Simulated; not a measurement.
# Timings for C2H5BFGa: HF and r²SCAN

C2H5BFGa has 10 atoms, and is taken here as neutral and with spin multiplicity 1. A run at the r²SCAN-D4/def2-SVP level (113 basis functions) needed 1.7 s, on 2 threads of an Arm Neoverse V2. Every run below took under ten seconds.

Neighbour distances include: Ga–F 1.94 Å, B–F 1.71 Å, C–C 1.33 Å, B–C 1.58 Å. Single points, run with an electronic-structure code. Each run used 2 threads of an Arm Neoverse V2.
- r²SCAN-D4 (def2-SVP, 113 functions; no search from other starts): 1.7 s; energy −2128.26139 hartree
- HF (STO-3G, 43 functions): 0.91 s; energy −2100.94244 hartree

No cost ratio is given, since the runs differ in settings.

The r²SCAN-D4/def2-SVP run was launched with `dft run input.yaml --threads 2 --pin off --max-ram 4350MiB --events-out events.jsonl --progress --plain --runs-dir runs`.

Each time is the wall time of a single run on a host shared with other jobs, which makes it rough. The times of the program are those of a development build of December 2026. Unless noted, its times include a search for a lower state from other starts. The results hold for the settings shown, and need not be converged.
